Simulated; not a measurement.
Timings for Nb2S6: PBE, PBE0 and more

Nb2S6 has 8 atoms, and is taken here as neutral and with spin multiplicity 1. A run at the PBE0-D4/def2-TZVP level (302 basis functions) took 24 s, on 4 threads of an Arm Neoverse V1, building on an earlier run. Every run below took under a minute.

Neighbour distances: Nb–Nb 2.54 Å, Nb–S 2.24 to 2.55 Å, S–S 2.10 to 2.15 Å. Single points, computed with an electronic-structure code. Settings: def2-TZVP (302 functions); no search from other starts; core potential; started from an earlier run. Each run used 4 threads of an Arm Neoverse V1.

Method     Energy (hartree)  HOMO–LUMO gap (eV)  Dipole (D)  Wall time  Notes
PBE-D4     −2502.53609       0.68                4.84        10 s       also forces
r²SCAN-D4  −2503.36947       0.97                –           21 s
PBE0-D4    −2502.61342       2.41                –           24 s

No ratio to PBE-D4 is drawn for r²SCAN-D4 or PBE0-D4, since the runs differ in settings.

The PBE0-D4 run was launched with:
    dft run in.yaml --threads 4 --pin off --events-out ev --progress --plain --max-ram 6963MiB

Times are wall-clock times, each measured once on a shared host, where other jobs can slow it. The times of the program are those of a development build of December 2026. Results belong to these settings; their convergence is not shown here.
